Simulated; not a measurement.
The cost of calculations on SnP4

The system is a periodic cell of composition SnP4. A run at the r²SCAN level (10 atoms, 8×6×4 k mesh) needed 3.8 min, on 1 thread of an Intel Xeon at 2.5 GHz (Skylake/Cascade Lake). Every run below took under five minutes.

Cell: 10 atoms, space group P-1, edges of 4.407, 5.564 and 9.423 Å, angles of 101.7°, 101.1° and 103.1°, 21.35 Å³ per atom. Single points with forces and stress, computed with an electronic-structure code. Settings: no spin polarisation. Each one ran with 1 thread of an Intel Xeon at 2.5 GHz (Skylake/Cascade Lake).

Method  Basis        k mesh  Gap (eV)  Pressure (GPa)  Largest force (eV/Å)  Wall time
PBE     PAW, 420 eV  6×4×4   none      0.1             0.019                 61 s
r²SCAN  PAW, 500 eV  8×6×4   none      −1.3            0.269                 3.8 min

No ratio is drawn from the two times, since the runs differ in settings.

The r²SCAN run was launched with:
    dft run input.yaml --threads 1 --pin off --max-ram 2560MiB --backend cpu --events-out ev --progress --plain --runs-dir out

Each time is the wall time of a single run on a host shared with other jobs, which makes it rough. The program was a development build of December 2026, and later builds may differ in speed. Results belong to these settings; their convergence is not shown here.
